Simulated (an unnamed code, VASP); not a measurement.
# The cost of calculations on In5Al3N8

The system is an interface cell of composition In5Al3N8. A run at the HSE06 level (16 atoms, 4×4×1 k mesh) finished in 18 min in VASP, with 4 MPI ranks on an Intel Xeon Platinum 8559C (Emerald Rapids).

Cell: 16 atoms, edges of 3.537, 3.537 and 21.019 Å, angles of 90°, 90° and 120°. Single points with forces and stress, computed with VASP 6.6.1. Settings: no spin polarisation.

| Method | Basis | k mesh | Gap (eV) | Largest force (eV/Å) | Wall time | Hardware | Notes |
| --- | --- | --- | --- | --- | --- | --- | --- |
| PBEsol | PAW (Al, In_d, N), 520 eV | 6×6×1 | 0.17 | 0.040 | 2.3 min | 1 MPI rank, Intel Xeon | also fields on a grid |
| r²SCAN | PAW (Al, In_d, N), 580 eV | 4×4×1 | 0.39 | 0.192 | 8.4 min | 1 MPI rank, Intel Xeon |  |
| HSE06 | PAW (Al, In_d, N), 520 eV | 4×4×1 | 0.92 | 0.280 | 18 min | 4 MPI ranks, Intel Xeon Platinum 8559C (Emerald Rapids) | PRECFOCK = Fast; also fields on a grid |

No ratio to PBEsol is drawn for r²SCAN or HSE06, since the runs differ in hardware or settings. The times of r²SCAN and HSE06 include a first step with PBE, which took 82 s and 36 s.

The cell is the same as above. Single points with forces, populations and analysis of states, computed with the unnamed code. Settings: a 4×4×1 k mesh; no spin polarisation. Hardware for each run: one NVIDIA GB300 GPU and 8 threads of an Arm Neoverse V2.

| Method | Basis | Gap (eV) | Largest force (eV/Å) |
| --- | --- | --- | --- |
| r²SCAN | PAW, 500 eV | 0.37 | 0.199 |
| HSE06 | PAW, 420 eV | 0.93 | 0.280 |

Each step of the HSE06 (VASP) run was launched with `mpirun -np 4 vasp_std > vasp.out`.

Each time is the wall time of a single run on a host shared with other jobs, which makes it rough. Gaps lie between the cell's highest filled and lowest empty level on the k mesh. Results belong to these settings; their convergence is not shown here.
